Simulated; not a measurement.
GeSi4Cl12: results and run times by method

GeSi4Cl12 (SMILES Cl[Si](Cl)(Cl)[Ge]([Si](Cl)(Cl)Cl)([Si](Cl)(Cl)Cl)[Si](Cl)(Cl)Cl) has 17 atoms, and is taken here as neutral and with spin multiplicity 1. A run at the CCSD(T)/def2-SVP level (320 basis functions) needed 11 s, on one NVIDIA H100 GPU and 11 threads of an AMD EPYC 7R13 (Zen 3).

Neighbour distances: Ge–Si 2.37 Å, Si–Cl 2.03 Å. Single points, computed with an electronic-structure code. Hardware for each run: one NVIDIA H100 GPU and 11 threads of an AMD EPYC 7R13 (Zen 3).

Method     Basis                       Energy (hartree)  Correlation energy (hartree)  HOMO–LUMO gap (eV)  Wall time  Notes
LDA        def2-TZVPP (720 functions)  −8732.77962       –                             4.97                3.1 s
BLYP-D4    def2-TZVPP (720 functions)  −8758.39692       –                             5.13                2.7 s
B97M-V     def2-TZVPP (720 functions)  −8756.21218       –                             5.71                4.6 s
r²SCAN-D4  def2-TZVPP (720 functions)  −8757.87132       –                             5.57                3.9 s      also forces
HSE06-D4   def2-TZVPP (720 functions)  −8755.69407       –                             6.26                3.9 s
PBE0-D4    def2-TZVPP (720 functions)  −8755.81175       –                             7.01                3.8 s
ωB97X-V    def2-TZVPP (720 functions)  −8757.12667       –                             11.21               6.0 s
B2PLYP     def2-TZVPP (720 functions)  −8755.90196       –                             –                   6.0 s      89 frozen orbitals
MP2        def2-TZVPP (720 functions)  −8748.95747       −2.97196                      –                   4.4 s      89 frozen orbitals
RPA@PBE    def2-TZVPP (720 functions)  −8750.52270       −4.77307                      –                   5.5 s      89 frozen orbitals
CCSD(T)    def2-SVP (320 functions)    −8745.76877       −2.36864                      –                   11 s       89 frozen orbitals

No ratio to LDA/def2-TZVPP is drawn for the higher levels, because of different settings or a GPU on a shared host.

The CCSD(T)/def2-SVP run was launched with:
    dft run in.yaml --threads 11 --pin off --events-out ev --progress --plain --max-ram 174080MiB --backend cuda --devices 0, --max-vram 75GiB

Each time is the wall time of a single run on a shared host, where other jobs can slow it. The times of the program are those of a development build of December 2026. Unless noted, its times include a search for a lower state from other starts. The results hold for the settings shown, and need not be converged.
